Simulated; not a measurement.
WSeS at 2 levels of theory: results, times and hardware

The system is a crystal of composition WSeS. A relaxation of cell and atoms at the r²SCAN+rVV10 level (6 atoms, 6×6×6 k mesh) needed 4.0 min, on 2 threads of an Arm Neoverse V2. Every run below took under five minutes.

Starting cell: 6 atoms, space group R-3m, edges of 7.215 Å, angles of 34.3°, 17.73 Å³ per atom. Relaxation of cell and atoms, computed with an electronic-structure code. Settings: plane waves to 500 eV with PAW; a 6×6×6 k mesh; no spin polarisation. r²SCAN+rVV10 took 4.0 min on 2 threads of an Arm Neoverse V2. Result: relaxed volume 20.63 Å³/atom, no gap.

Starting cell: 6 atoms, space group R-3m, edges of 7.849 Å, angles of 33°, 21.26 Å³ per atom. Relaxation of cell and atoms, computed with an electronic-structure code. Settings: plane waves to 420 eV with PAW; a 3×3×3 k mesh; no spin polarisation. PBE took 22 s on 1 thread of an Arm Neoverse V2. Result: relaxed volume 20.13 Å³/atom, no gap.

The r²SCAN+rVV10 run was launched with:
    dft run input.yaml --threads 2 --pin off --max-ram 2211MiB --backend cpu --events-out ev --progress --plain --runs-dir out

Times are wall-clock times, each measured once on a shared host, where other jobs can slow it. The program was a development build of December 2026, and later builds may differ in speed. The 3×3×3 mesh is coarse, and a denser one would cost more. The results hold for the settings shown, and need not be converged.
